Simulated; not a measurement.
# The cost of calculations on C3H5F2

C3H5F2 (SMILES F[CH]CCF) has 10 atoms, and is taken here as neutral and with spin multiplicity 2. A run at the CCSD(T)/def2-TZVPP level (225 basis functions) needed 6.7 min, on 4 threads of an Intel Xeon Platinum 8581C (Emerald Rapids).

Neighbour distances: C–F 1.34 to 1.38 Å, C–C 1.48 to 1.52 Å, C–H 1.08 to 1.10 Å. Single points, run with an electronic-structure code. Settings: unrestricted. Each one ran with 4 threads of an Intel Xeon Platinum 8581C (Emerald Rapids).

| Method | Basis | Energy (hartree) | Correlation energy (hartree) | Dipole (D) | Wall time | Notes |
| --- | --- | --- | --- | --- | --- | --- |
| BLYP-D4 | def2-TZVPP (225 functions) | −317.01389 | – | – | 1.6 s |  |
| revPBE-D4 | def2-TZVPP (225 functions) | −316.99284 | – | – | 1.6 s |  |
| B97M-V | def2-TZVPP (225 functions) | −317.00337 | – | – | 5.5 s |  |
| r²SCAN-D4 | def2-TZVPP (225 functions) | −316.92626 | – | 1.60 | 3.0 s | also forces |
| HSE06-D4 | def2-TZVPP (225 functions) | −316.73296 | – | – | 2.4 s |  |
| PBE0-D4 | def2-TZVPP (225 functions) | −316.74842 | – | – | 2.3 s |  |
| r²SCANh-D4 | def2-TZVPP (225 functions) | −316.91120 | – | – | 3.5 s |  |
| B2PLYP | def2-TZVPP (225 functions) | −316.85930 | – | – | 3.4 s | 5 frozen orbitals |
| MP2 | def2-QZVPP (435 functions) | −316.54137 | −1.05606 | – | 15 s | 5 frozen orbitals |
| RPA@PBE | def2-TZVPP (225 functions) | −316.96928 | −1.55704 | – | 3.8 s | 5 frozen orbitals |
| CCSD(T) | def2-TZVPP (225 functions) | −316.51528 | −1.04407 | – | 6.7 min | 5 frozen orbitals |

No ratio to BLYP-D4/def2-TZVPP is drawn for the higher levels, because of different settings or searches for a lower state.

The CCSD(T)/def2-TZVPP run was launched with `dft run in.yaml --threads 4 --pin off --events-out ev --progress --plain --max-ram 10444MiB`.

Times are wall-clock times, each measured once on a host shared with other jobs, which makes it rough. The program was a development build of December 2026, and later builds may differ in speed. Unless noted, its times include a search for a lower state from other starts. The results hold for the settings shown, and need not be converged.
